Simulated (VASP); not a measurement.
# What PBE and PBE0 cost for MgO

The system is a crystal of composition MgO. A run at the PBE0 level (2 atoms, 2×2×2 k mesh) finished in 7.1 s in VASP, with 1 MPI rank on an Intel Xeon Platinum 8488C (Sapphire Rapids). Every run below took under ten seconds.

Cell: 2 atoms, space group Imm2, edges of 2.977 Å, angles of 60°, 9.33 Å³ per atom. Single points with forces and stress, run with VASP 6.6.1. Settings: a 2×2×2 k mesh; no spin polarisation.

| Method | Basis | Gap (eV) | Pressure (GPa) | Largest force (eV/Å) | Wall time | Hardware | Notes |
| --- | --- | --- | --- | --- | --- | --- | --- |
| PBE | PAW (Mg, O), 600 eV | 4.49 | 8.9 | 0.280 | 6.9 s | 1 MPI rank, Intel Xeon Platinum 8259CL (Cascade Lake) |  |
| PBE0 | PAW (Mg, O), 520 eV | 7.38 | 3.2 | 0.273 | 7.1 s | 1 MPI rank, Intel Xeon Platinum 8488C (Sapphire Rapids) | also fields on a grid |

No ratio is drawn from the two times, since the runs differ in hardware and settings. The time of PBE0 includes a first step with PBE, which took 2.0 s. A busy host probably lengthened the run of PBE.

Each step of the PBE0 run was launched with `mpirun -np 1 vasp_std > vasp.out`.

Times are wall-clock times, each measured once on a host shared with other jobs, which makes it rough. Gaps are read on the k mesh, which can miss the band edges. The 2×2×2 mesh is coarse, and a denser one would cost more. Results belong to these settings; their convergence is not shown here.
